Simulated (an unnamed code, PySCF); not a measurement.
C3H5O at 11 levels of theory: results, times and hardware

C3H5O has 9 atoms, and is taken here with a charge of −1 and with spin multiplicity 1. A run at the MP2/def2-QZVPPD level (416 basis functions) took 16 s in the unnamed code, on 4 threads of an Arm Neoverse V2.

Neighbour distances: C–O 1.33 Å, C–C 1.33 to 1.51 Å, C–H 1.09 to 1.14 Å. Single points, computed with the unnamed code. Hardware for each run: 4 threads of an Arm Neoverse V2.

Method     Basis                        Energy (hartree)  Correlation energy (hartree)  Wall time  Notes
LDA        def2-TZVPPD                  −190.95121        –                             0.89 s
PBE-D4     def2-TZVPPD                  −192.35920        –                             1.6 s
r²SCAN-D4  def2-TZVPPD                  −192.47775        –                             2.9 s
B3LYP-D4   def2-TZVPPD                  −192.60773        –                             2.2 s
PBE0-D4    def2-SVPD (123 functions)    −192.15807        –                             0.87 s
ωB97M-V    def2-TZVPPD                  −192.50305        –                             6.2 s
B2PLYP     def2-TZVPPD                  −192.43056        –                             3.7 s      4 frozen orbitals
MP2        def2-QZVPPD (416 functions)  −192.19635        −0.80883                      16 s       4 frozen orbitals
CCSD(T)    def2-TZVPPD                  −192.19829        −0.81895                      81 s       4 frozen orbitals

At the same numerical settings on the same kind of machine, ωB97M-V/def2-TZVPPD took about 3.9 times as long as PBE-D4/def2-TZVPPD, B2PLYP/def2-TZVPPD about 2.4 times and CCSD(T)/def2-TZVPPD about 52 times. No ratio to PBE-D4/def2-TZVPPD is drawn for PBE0-D4/def2-SVPD or MP2/def2-QZVPPD, since the runs differ in settings.

Another geometry was used too. Neighbour distances: C–O 1.32 Å, C–C 1.33 to 1.52 Å, C–H 1.08 to 1.15 Å. Single points, computed with PySCF 2.14.0. Each one ran with 1 thread of an Intel Xeon at 2.5 GHz (Skylake/Cascade Lake).

Method  Basis                    Energy (hartree)  Correlation energy (hartree)  HOMO–LUMO gap (eV)  Notes
HF      def2-SVP (81 functions)  −191.13375        –                             12.42               also forces
PBE0    def2-SVP (81 functions)  −192.11329        –                             4.77                also forces
B2PLYP  cc-pVTZ (190 functions)  −192.40627        –                             –                   4 frozen orbitals
MP2     6-31G** (81 functions)   −191.87665        −0.59578                      –                   4 frozen orbitals; also forces

The highest filled level lies above zero in at least one run, where the extra charge is then held only by the finite basis.

The MP2/def2-QZVPPD run was launched with:
    dft run input.yaml --threads 4 --pin off --max-ram 10240MiB --backend cpu --events-out ev --progress --plain --runs-dir out

Times are wall-clock times, each measured once on a host shared with other jobs, which makes it rough. The unnamed code was a development build of December 2026, and later builds may differ in speed. Unless noted, its times include a search for a lower state from other starts. Results belong to these settings; their convergence is not shown here.
